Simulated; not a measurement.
# Ti3Al2: results and run times by method

The system is a crystal of composition Ti3Al2. A run at the r²SCAN level (5 atoms, 16×16×16 k mesh) took 3.8 min, on 1 thread of an Intel Xeon at 2.5 GHz (Skylake/Cascade Lake). Every run below took under ten minutes.

Cell: 5 atoms, space group I4/mmm, edges of 10.566 Å, angles of 164.7°, 164.7° and 21.8°, 16.52 Å³ per atom. Single points with forces and stress, computed with an electronic-structure code. Settings: a 16×16×16 k mesh; no spin polarisation. Each one ran with 1 thread of an Intel Xeon at 2.5 GHz (Skylake/Cascade Lake).

| Method | Basis | Gap (eV) | Pressure (GPa) | Largest force (eV/Å) | Wall time | Notes |
| --- | --- | --- | --- | --- | --- | --- |
| PBE | PAW, 420 eV | none | 0.0 | 0.001 | 5.7 min | also bands on a path, DOS, Bader charges, populations and fields on a grid |
| r²SCAN | PAW, 500 eV | none | −1.2 | 0.009 | 3.8 min |  |

No cost ratio is given, since the runs differ in settings.

The r²SCAN run was launched with `dft run input.yaml --threads 1 --pin off --max-ram 2560MiB --backend cpu --events-out ev --progress --plain --runs-dir out`.

Each time is the wall time of a single run on a host shared with other jobs, which makes it rough. The times of the program are those of a development build of December 2026. Results belong to these settings; their convergence is not shown here.
